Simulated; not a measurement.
# C6H18N2O2Ti at 11 levels of theory: results, times and hardware

C6H18N2O2Ti (SMILES CC(C)[NH][Ti]([OH])([OH])[NH]C(C)C) has 29 atoms, and is taken here as neutral and with spin multiplicity 1. A run at the CCSD(T)/def2-TZVPP level (626 basis functions) took 2.0 min, on one NVIDIA H100 GPU and 11 threads of an AMD EPYC 7R13 (Zen 3). Every run below took under five minutes.

Neighbour distances include: Ti–O 1.81 Å, Ti–N 1.88 to 1.89 Å, C–N 1.45 Å, C–C 1.52 Å. Single points, computed with an electronic-structure code. Each one ran with one NVIDIA H100 GPU and 11 threads of an AMD EPYC 7R13 (Zen 3).

| Method | Basis | Energy (hartree) | Correlation energy (hartree) | HOMO–LUMO gap (eV) | Dipole (D) | Wall time | Notes |
| --- | --- | --- | --- | --- | --- | --- | --- |
| LDA | def2-TZVPP (626 functions) | −1343.04925 | – | 3.00 | – | 3.2 s |  |
| BLYP-D4 | def2-TZVPP (626 functions) | −1349.18174 | – | 3.05 | – | 3.8 s |  |
| B97M-V | def2-TZVPP (626 functions) | −1349.02540 | – | 3.52 | – | 4.4 s |  |
| r²SCAN-D4 | def2-TZVPP (626 functions) | −1348.99645 | – | 3.43 | 0.75 | 6.0 s | also forces |
| HSE06-D4 | def2-TZVPP (626 functions) | −1348.48505 | – | 4.61 | – | 3.5 s |  |
| PBE0-D4 | def2-TZVPP (626 functions) | −1348.52246 | – | 5.39 | – | 3.2 s |  |
| r²SCANh-D4 | def2-TZVPP (626 functions) | −1348.95422 | – | 4.31 | – | 3.4 s |  |
| B2PLYP | def2-TZVPP (626 functions) | −1348.71423 | – | – | – | 7.5 s | 15 frozen orbitals |
| MP2 | def2-QZVPP (1203 functions) | −1347.70372 | −2.58693 | – | – | 10 s | 15 frozen orbitals |
| RPA@PBE | def2-TZVPP (626 functions) | −1348.77705 | −3.87247 | – | – | 9.5 s | 15 frozen orbitals |
| CCSD(T) | def2-TZVPP (626 functions) | −1347.67714 | −2.59859 | – | – | 2.0 min | 15 frozen orbitals |

No ratio to LDA/def2-TZVPP is drawn for the higher levels, because of different settings or a GPU on a shared host.

The CCSD(T)/def2-TZVPP run was launched with `dft run in.yaml --threads 11 --pin off --events-out ev --progress --plain --max-ram 174080MiB --backend cuda --devices 0, --max-vram 75GiB`.

Each time is the wall time of a single run on a shared host, where other jobs can slow it. The program was a development build of December 2026, and later builds may differ in speed. Unless noted, its times include a search for a lower state from other starts. The results hold for the settings shown, and need not be converged.
